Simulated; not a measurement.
# C2H2AlO at 6 levels of theory: results, times and hardware

C2H2AlO has 6 atoms, and is taken here as neutral and with spin multiplicity 2. A run at the CCSD(T)/def2-TZVPP level (163 basis functions) took 3.2 min, on 2 threads of an Arm Neoverse N1.

Neighbour distances: Al–C 1.93 Å, C–O 1.28 to 1.33 Å, C–H 1.08 Å. Single points, run with an electronic-structure code. Settings: def2-TZVPP (163 functions); unrestricted. Each one ran with 2 threads of an Arm Neoverse N1.
- PBE-D4: 12 s; energy −394.64341 hartree
- r²SCAN-D4: 42 s; energy −394.83598 hartree
- B3LYP-D4: 25 s; energy −394.97745 hartree
- PBE0-D4: 30 s; energy −394.65723 hartree
- ωB97M-V: 84 s; energy −394.87090 hartree
- CCSD(T) (8 frozen orbitals): 3.2 min; energy −394.19510 hartree, correlation energy −0.60463 hartree

No ratio to PBE-D4 is drawn for the higher levels, because of different settings or searches for a lower state. ⟨S²⟩ of the unrestricted determinant reaches 1.77, against 0.75 for a pure spin state. The T1 diagnostic reaches 0.047, so coupled cluster is less dependable here than usual.

The CCSD(T) run was launched with `dft run in.yaml --threads 2 --pin off --events-out ev --progress --plain --max-ram 4352MiB`.

Times are wall-clock times, each measured once on a host shared with other jobs, which makes it rough. The program was a development build of December 2026, and later builds may differ in speed. Unless noted, its times include a search for a lower state from other starts. Results belong to these settings; their convergence is not shown here.
